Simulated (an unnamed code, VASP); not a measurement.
# What r²SCAN cost for NaP3Te2

The system is a crystal of composition NaP3Te2. A relaxation of cell and atoms at the r²SCAN+rVV10 level (6 atoms, 12×12×2 k mesh) finished in 60 s in the unnamed code, on 2 threads of an AMD EPYC 7R13 (Zen 3).

Starting cell: 6 atoms, space group P-3m1, edges of 3.884, 3.884 and 10.405 Å, angles of 90°, 90° and 120°, 22.66 Å³ per atom. Relaxation of cell and atoms, run with the unnamed code. Further output: fields on a grid. Settings: plane waves to 500 eV with PAW; a 12×12×2 k mesh; no spin polarisation. r²SCAN+rVV10 took 60 s on 2 threads of an AMD EPYC 7R13 (Zen 3). Result: relaxed volume 22.87 Å³/atom, no gap.

The cell is the same as at the start above. Single point with forces and stress, run with VASP 6.6.1. Settings: plane waves to 500 eV with PAW (Na_pv, P, Te); a 6×6×2 k mesh; no spin polarisation; PBEsol. Result: no gap, pressure 0.1 GPa, largest force 0.012 eV/Å.

The r²SCAN+rVV10 run was launched with `dft run input.yaml --threads 2 --pin off --max-ram 20275MiB --backend cpu --events-out ev --progress --plain --runs-dir out`.

Times are wall-clock times, each measured once on a host shared with other jobs, which makes it rough. The unnamed code was a development build of December 2026, and later builds may differ in speed. Results belong to these settings; their convergence is not shown here.
